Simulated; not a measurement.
# The cost of calculations on Ga3As2N

The system is a crystal of composition Ga3As2N. A run at the HSE06 level (6 atoms, 6×6×6 k mesh) took 7.7 min, on 4 threads of an Arm Neoverse V1.

Cell: 6 atoms, space group I-4m2, edges of 8.273 Å, angles of 153.8°, 153.8° and 37.4°, 18.36 Å³ per atom. Single points with forces and stress, run with an electronic-structure code. Settings: no spin polarisation. Each run used 4 threads of an Arm Neoverse V1.
- PBE (plane waves to 420 eV with PAW; 6×6×6 mesh): 5.0 s; no gap, pressure 3.6 GPa, largest force 0.084 eV/Å
- r²SCAN (plane waves to 500 eV with PAW; 10×10×10 mesh; also bands on a path): 37 s; no gap, pressure 0.0 GPa, largest force 0.004 eV/Å
- HSE06 (plane waves to 420 eV with PAW; 6×6×6 mesh; also bands on a path): 7.7 min; gap 0.23 eV, pressure 0.4 GPa, largest force 0.079 eV/Å

No ratio to PBE is drawn for r²SCAN or HSE06, since the runs differ in settings. HSE06 gives a gap of 0.23 eV where PBE gives none.

Starting cell: 6 atoms, space group I-4m2, edges of 8.402 Å, angles of 153.9°, 153.9° and 37.3°, 19.11 Å³ per atom. Relaxation of cell and atoms, run with an electronic-structure code. Settings: plane waves to 500 eV with PAW; an 8×8×8 k mesh; no spin polarisation. r²SCAN took 78 s on 4 threads of an Arm Neoverse V1. Result: relaxed volume 18.36 Å³/atom, no gap.

The HSE06 run was launched with `dft run input.yaml --threads 4 --pin off --max-ram 6451MiB --backend cpu --events-out ev --progress --plain --runs-dir out`.

Times are wall-clock times, each measured once on a host shared with other jobs, which makes it rough. The program was a development build of December 2026, and later builds may differ in speed. Gaps are read on the k mesh, which can miss the band edges. The results hold for the settings shown, and need not be converged.
